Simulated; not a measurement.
# CuGa15As16 at 4 levels of theory: results, times and hardware

The system is a supercell of composition CuGa15As16. A run at the HSE06 level (32 atoms, 1×1×1 shifted k mesh) finished in 19 s, on one NVIDIA H100 GPU and 2 threads of an AMD EPYC 7R13 (Zen 3), building on an earlier run.

Cell: 32 atoms, edges of 9.812 Å, angles of 109.5°, 22.72 Å³ per atom. Single points with forces, run with an electronic-structure code. Settings: a 1×1×1 shifted k mesh; no spin polarisation. Each one ran with one NVIDIA H100 GPU and 2 threads of an AMD EPYC 7R13 (Zen 3).

| Method | Basis | Gap (eV) | Largest force (eV/Å) | Wall time | Notes |
| --- | --- | --- | --- | --- | --- |
| LDA | PAW (an earlier set), 420 eV | 0.10 | 0.065 | 2.6 s |  |
| PBE | PAW (an earlier set), 550 eV | 0.11 | 0.012 | 3.0 s |  |
| r²SCAN | PAW (an earlier set), 500 eV | 0.15 | 0.097 | 2.5 s |  |
| HSE06 | PAW (an earlier set), 420 eV | – | 0.173 | 19 s | started from an earlier run; also populations and analysis of states |

No ratio to PBE is drawn for r²SCAN or HSE06, since the runs differ in settings. At one k point in this cell, the results of HSE06 may be off.

Another structure of this composition, at the start: 32 atoms, edges of 9.814 Å, angles of 109.5°, 22.74 Å³ per atom. Relaxation of the atoms, run with an electronic-structure code. Further output: populations and fields on a grid. Settings: plane waves to 500 eV with PAW; a 2×2×2 shifted k mesh; spin-polarised. r²SCAN took 10 min on 8 threads of an Intel Xeon Platinum 8488C (Sapphire Rapids). Result: no gap, net moment 2.00 μB.

The r²SCAN (relaxation) run was launched with `dft run input.yaml --threads 8 --pin off --max-ram 20480MiB --backend cpu --events-out ev --progress --plain --runs-dir out`.

Each time is the wall time of a single run on a shared host, where other jobs can slow it. Other jobs may have used the GPU too. The times of the program are those of a development build of December 2026. With spin, its times can include a search for a lower state. Gaps lie between the cell's highest filled and lowest empty level on the k mesh. The 1×1×1 mesh is coarse, and a denser one would cost more. Some runs may not have reached the lowest state. The results hold for the settings shown, and need not be converged.
